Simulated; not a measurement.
How long does PBE0 take for Ga2H2Cl2F2?

Ga2H2Cl2F2 has 8 atoms, and is taken here as neutral and with spin multiplicity 3, which need not be its ground state. A run at the PBE0/def2-SVPD level (192 basis functions) finished in 67 s, on 2 threads of an Arm Neoverse V2.

Neighbour distances: Ga–Ga 2.97 Å, Ga–Cl 2.12 Å, Ga–F 1.93 Å, Ga–H 1.54 Å. Single point with forces, run with an electronic-structure code. Settings: aug-cc-pVTZ (356 functions); unrestricted. ωB97X-V took 7.5 min on 4 threads of an Intel Xeon at 2.5 GHz. Result: energy −4970.61751 hartree, dipole 0.90 D.

Another geometry was used too. Neighbour distances: Ga–Ga 2.99 Å, Ga–Cl 2.13 Å, Ga–F 1.93 Å, Ga–H 1.54 Å. Single point, computed with an electronic-structure code. Settings: def2-SVPD (192 functions); unrestricted. PBE0 took 67 s on 2 threads of an Arm Neoverse V2. Result: energy −4969.08288 hartree.

The PBE0/def2-SVPD run was launched with:
    dft run input.yaml --threads 2 --pin off --max-ram 6090MiB --events-out events.jsonl --progress --plain --runs-dir runs

Times are wall-clock times, each measured once on a host shared with other jobs, which makes it rough. The times of the program are those of a development build of December 2026. Unless noted, its times include a search for a lower state from other starts. Results belong to these settings; their convergence is not shown here.
